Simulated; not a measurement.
# CH4FSi2: results and run times by method

CH4FSi2 (SMILES F[SiH2]C=[SiH+]) has 8 atoms, and is taken here with a charge of +1 and with spin multiplicity 1. A run at the r²SCAN-D4/def2-SVP level (84 basis functions) needed 1.6 s, on 2 threads of an Arm Neoverse V1.

Neighbour distances: Si–F 1.61 Å, Si–C 1.74 to 1.96 Å, Si–H 1.45 Å, C–H 1.09 Å. Single points, run with an electronic-structure code. Each one ran with 2 threads of an Arm Neoverse V1.
- r²SCAN-D4 (def2-SVP, 84 functions; no search from other starts): 1.6 s; energy −718.57869 hartree
- HF (STO-3G, 32 functions): 0.21 s; energy −708.66646 hartree

No cost ratio is given, since the runs differ in settings.

The r²SCAN-D4/def2-SVP run was launched with `dft run input.yaml --threads 2 --pin off --max-ram 4350MiB --events-out events.jsonl --progress --plain --runs-dir runs`.

Times are wall-clock times, each measured once on a host shared with other jobs, which makes it rough. The program was a development build of December 2026, and later builds may differ in speed. Unless noted, its times include a search for a lower state from other starts. The results hold for the settings shown, and need not be converged.
